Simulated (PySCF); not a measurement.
How long does PBE0 take for C7H11FO?

C7H11FO (SMILES CC=C(C(=O)F)C(C)C) has 20 atoms, and is taken here as neutral and with spin multiplicity 1. An NMR calculation at the PBE0/pcSseg-1 level (208 basis functions) finished in 25 s in PySCF, on 1 thread of an Intel Xeon 6975P-C (Granite Rapids). Every run below took under a minute.

Neighbour distances: C–F 1.35 Å, C–O 1.19 Å, C–C 1.35 to 1.53 Å, C–H 1.09 to 1.10 Å. NMR calculations, run with PySCF 2.14.0 (with in-house routines). Settings: pcSseg-1 (208 functions); density fitting. Each one ran with 1 thread of an Intel Xeon 6975P-C (Granite Rapids).

Method    Mean C shielding (ppm)  Mean H shielding (ppm)  HOMO–LUMO gap (eV)  Wall time  Notes
PBE0      103.6                   29.13                   6.06                25 s       continuum solvent, dimethylsulfoxide
mPW1PW91  103.4                   29.27                   6.16                24 s

No ratio is drawn from the two times, since the runs differ in settings.

Each time is the wall time of a single run on a shared host, where other jobs can slow it. Results belong to these settings; their convergence is not shown here.
